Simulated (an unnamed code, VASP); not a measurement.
# What PBE and HSE06 cost for Pb3GeTe4

The system is a crystal of composition Pb3GeTe4. A run at the HSE06 level (8 atoms, 2×2×4 k mesh) needed 1.8 min in the unnamed code, on 4 threads of an AMD EPYC 9B45 (Zen 5).

Cell: 8 atoms, space group Cm, edges of 7.900, 7.900 and 4.632 Å, angles of 91.4°, 91.4° and 69.6°, 33.86 Å³ per atom. Single points with forces, stress and bands on a path, computed with the unnamed code. Settings: no spin polarisation. Each run used 4 threads of an AMD EPYC 9B45 (Zen 5).

| Method | Basis | k mesh | Gap (eV) | Pressure (GPa) | Largest force (eV/Å) | Wall time | Notes |
| --- | --- | --- | --- | --- | --- | --- | --- |
| PBE | PAW, 420 eV | 4×4×6 | 0.76 | 0.7 | 0.187 | 11 s |  |
| r²SCAN | PAW, 500 eV | 4×4×6 | 0.99 | 0.0 | 0.004 | 13 s |  |
| HSE06 | PAW, 420 eV | 2×2×4 | 1.12 | −0.3 | 0.107 | 1.8 min | also fields on a grid |
| PBE0 | PAW, 420 eV | 2×2×4 | 1.71 | −0.3 | 0.114 | 1.9 min | also fields on a grid |

No ratio to PBE is drawn for r²SCAN, HSE06 or PBE0, since the runs differ in settings.

The cell is the same as above. Single points with forces and stress, computed with VASP 6.6.1. Settings: no spin polarisation.

| Method | Basis | k mesh | Gap (eV) | Pressure (GPa) | Largest force (eV/Å) | Notes |
| --- | --- | --- | --- | --- | --- | --- |
| PBE | PAW (Ge_d, Pb_d, Te), 500 eV | 4×4×6 | 0.77 | 0.6 | 0.198 |  |
| r²SCAN | PAW (Ge_d, Pb_d, Te), 550 eV | 4×4×6 | 0.99 | 0.0 | 0.014 |  |
| PBE0 | PAW (Ge_d, Pb_d, Te), 410 eV | 2×2×4 | 1.73 | −0.6 | 0.115 | also fields on a grid |

Starting cell: 8 atoms, space group Cm, edges of 7.934, 7.934 and 4.629 Å, angles of 91°, 91° and 69.9°, 34.19 Å³ per atom. Relaxation of cell and atoms, computed with the unnamed code. Settings: plane waves to 500 eV with PAW; a 4×4×6 k mesh; no spin polarisation. r²SCAN took 76 s on 4 threads of an AMD EPYC 9B45 (Zen 5). Result: relaxed volume 33.86 Å³/atom, gap 0.99 eV.

The HSE06 run was launched with `dft run input.yaml --threads 4 --pin off --max-ram 6451MiB --backend cpu --events-out ev --progress --plain --runs-dir out`.

Each time is the wall time of a single run on a shared host, where other jobs can slow it. The unnamed code was a development build of December 2026, and later builds may differ in speed. Gaps are read on the k mesh, which can miss the band edges. The results hold for the settings shown, and need not be converged.
